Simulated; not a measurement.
# Timings for BCl3: PBEsol and r²SCAN

The system is a crystal of composition BCl3. A relaxation of cell and atoms at the r²SCAN+rVV10 level (8 atoms, 4×4×4 k mesh) finished in 2.7 min, on 4 threads of an AMD EPYC 7R43 (Zen 3).

Starting cell: 8 atoms, space group R-3c, edges of 7.995 Å, angles of 46.4°, 30.53 Å³ per atom. Relaxation of cell and atoms, run with an electronic-structure code. Settings: plane waves to 500 eV with PAW; a 4×4×4 k mesh; no spin polarisation. r²SCAN+rVV10 took 2.7 min on 4 threads of an AMD EPYC 7R43 (Zen 3). Result: relaxed volume 24.93 Å³/atom, gap 4.90 eV.

Starting cell: 8 atoms, space group R-3, edges of 7.132 Å, angles of 53.9°, 27.50 Å³ per atom. Relaxation of cell and atoms, run with an electronic-structure code. Further output: fields on a grid. Settings: plane waves to 420 eV with PAW; a 4×4×4 k mesh; no spin polarisation. PBEsol took 62 s on 4 threads of an AMD EPYC 7R43 (Zen 3). Result: relaxed volume 30.53 Å³/atom, gap 4.56 eV.

The r²SCAN+rVV10 run was launched with `dft run input.yaml --threads 4 --pin off --max-ram 4608MiB --backend cpu --events-out ev --progress --plain --runs-dir out`.

Times are wall-clock times, each measured once on a host shared with other jobs, which makes it rough. The times of the program are those of a development build of December 2026. Gaps are read on the k mesh, which can miss the band edges. The results hold for the settings shown, and need not be converged.
